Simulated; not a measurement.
# How long does CCSD(T) take for CH3BClN?

CH3BClN has 7 atoms, and is taken here as neutral and with spin multiplicity 1. A run at the CCSD(T)/def2-TZVPP level (177 basis functions) needed 33 s, on 2 threads of an Arm Neoverse V2. Every run below took under a minute.

Neighbour distances include: B–Cl 1.85 Å, C–N 1.15 Å, B–C 1.56 Å, N–H 1.00 Å. Single points, computed with an electronic-structure code. Each run used 2 threads of an Arm Neoverse V2.

| Method | Basis | Energy (hartree) | Correlation energy (hartree) | HOMO–LUMO gap (eV) | Dipole (D) | Wall time | Notes |
| --- | --- | --- | --- | --- | --- | --- | --- |
| LDA | def2-TZVPP (177 functions) | −577.17987 | – | 3.65 | – | 0.90 s |  |
| revPBE-D4 | def2-TZVPP (177 functions) | −579.66404 | – | 3.81 | – | 1.5 s |  |
| B97M-V | def2-TZVPP (177 functions) | −579.64699 | – | 4.46 | – | 6.5 s |  |
| r²SCAN-D4 | def2-TZVPP (177 functions) | −579.66386 | – | 4.29 | 6.36 | 3.4 s | also forces |
| HSE06-D4 | def2-TZVPP (177 functions) | −579.45314 | – | 5.33 | – | 2.2 s |  |
| PBE0-D4 | def2-TZVPP (177 functions) | −579.46793 | – | 6.12 | – | 2.0 s |  |
| r²SCANh-D4 | def2-TZVPP (177 functions) | −579.65569 | – | 5.15 | – | 3.7 s |  |
| PBE-QIDH | def2-TZVPP (177 functions) | −579.35983 | – | – | – | 3.6 s | 8 frozen orbitals |
| MP2 | def2-QZVPP (331 functions) | −579.01828 | −0.69889 | – | – | 11 s | 8 frozen orbitals |
| RPA@PBE | def2-TZVPP (177 functions) | −579.31985 | −1.06375 | – | – | 3.5 s | 8 frozen orbitals |
| CCSD(T) | def2-TZVPP (177 functions) | −579.01455 | −0.71314 | – | – | 33 s | 8 frozen orbitals |

With matching settings and hardware, PBE-QIDH/def2-TZVPP took about 2.4 times as long as revPBE-D4/def2-TZVPP, RPA@PBE/def2-TZVPP about 2.3 times and CCSD(T)/def2-TZVPP about 22 times. No ratio to revPBE-D4/def2-TZVPP is drawn for r²SCAN-D4/def2-TZVPP or MP2/def2-QZVPP, since the runs differ in settings.

The CCSD(T)/def2-TZVPP run was launched with `dft run in.yaml --threads 2 --pin off --events-out ev --progress --plain --max-ram 4352MiB`.

Times are wall-clock times, each measured once on a shared host, where other jobs can slow it. The program was a development build of December 2026, and later builds may differ in speed. Unless noted, its times include a search for a lower state from other starts. The results hold for the settings shown, and need not be converged.
